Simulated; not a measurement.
# AlBSiH3 at 2 levels of theory: results, times and hardware

AlBSiH3 (SMILES [BH]1[AlH2-][Si]1) has 6 atoms, and is taken here with a charge of −1 and with spin multiplicity 3, which need not be its ground state. A run at the r²SCAN-D4/def2-SVPD level (92 basis functions) finished in 5.4 s, on 1 thread of an Intel Xeon Platinum 8259CL (Cascade Lake). Every run below took under ten seconds.

Neighbour distances include: Al–Si 2.40 Å, B–Si 1.95 Å, Al–B 2.06 Å, Al–H 1.68 Å. Single points, run with an electronic-structure code. Settings: unrestricted. Each one ran with 1 thread of an Intel Xeon Platinum 8259CL (Cascade Lake).

| Method | Basis | Energy (hartree) | Wall time | Notes |
| --- | --- | --- | --- | --- |
| r²SCAN-D4 | def2-SVPD (92 functions) | −558.24686 | 5.4 s | no search from other starts |
| HF | STO-3G (26 functions) | −550.38117 | 0.52 s |  |

No ratio is drawn from the two times, since the runs differ in settings.

The r²SCAN-D4/def2-SVPD run was launched with `dft run input.yaml --threads 1 --pin off --max-ram 2610MiB --events-out events.jsonl --progress --plain --runs-dir runs`.

Times are wall-clock times, each measured once on a host shared with other jobs, which makes it rough. The program was a development build of December 2026, and later builds may differ in speed. Unless noted, its times include a search for a lower state from other starts. Results belong to these settings; their convergence is not shown here.
